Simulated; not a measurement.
# How long does r²SCAN take for BNH2SF?

BNH2SF (SMILES FB[N]S) has 6 atoms, and is taken here as neutral and with spin multiplicity 2. A run at the r²SCAN-D4/def2-SVP level (70 basis functions) needed 3.3 s, on 1 thread of an Arm Neoverse V1.

Neighbour distances include: N–S 1.57 Å, B–F 1.33 Å, B–N 1.36 Å, S–H 1.37 Å. Single points, computed with an electronic-structure code. Settings: unrestricted. Each run used 1 thread of an Arm Neoverse V1.
- r²SCAN-D4 (def2-SVP, 70 functions; no search from other starts): 3.3 s; energy −578.47593 hartree
- HF (STO-3G, 26 functions): 0.18 s; energy −570.50773 hartree

No cost ratio is given, since the runs differ in settings.

The r²SCAN-D4/def2-SVP run was launched with `dft run input.yaml --threads 1 --pin off --max-ram 2610MiB --events-out events.jsonl --progress --plain --runs-dir runs`.

Times are wall-clock times, each measured once on a host shared with other jobs, which makes it rough. The times of the program are those of a development build of December 2026. Unless noted, its times include a search for a lower state from other starts. Results belong to these settings; their convergence is not shown here.
